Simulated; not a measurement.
# C5H5N3O3Si: results and run times by method

C5H5N3O3Si has 17 atoms, and is taken here with a charge of +1 and with spin multiplicity 2. A run at the PBE0-D4/def2-TZVP level (408 basis functions) finished in 2.5 min, on 4 threads of an Arm Neoverse V2. Every run below took under ten minutes.

Neighbour distances include: Si–N 1.71 Å, Si–C 1.85 Å, C–O 1.17 Å, C–N 1.20 Å. Single points, computed with an electronic-structure code. Settings: def2-TZVP (408 functions); unrestricted; no search from other starts. Each run used 4 threads of an Arm Neoverse V2.

| Method | Energy (hartree) | Wall time | Notes |
| --- | --- | --- | --- |
| PBE-D4 | −872.24400 | 15 s | started from an earlier run |
| HF | −869.18171 | 6.4 min | started from an earlier run |
| PBE0-D4 | −872.23663 | 2.5 min |  |

No ratio to PBE-D4 is drawn for PBE0-D4, since the runs differ in settings. ⟨S²⟩ of the unrestricted determinant reaches 0.92, against 0.75 for a pure spin state.

The PBE0-D4 run was launched with `dft run in.yaml --threads 4 --pin off --events-out ev --progress --plain --max-ram 6963MiB`.

Times are wall-clock times, each measured once on a host shared with other jobs, which makes it rough. The times of the program are those of a development build of December 2026. The results hold for the settings shown, and need not be converged.
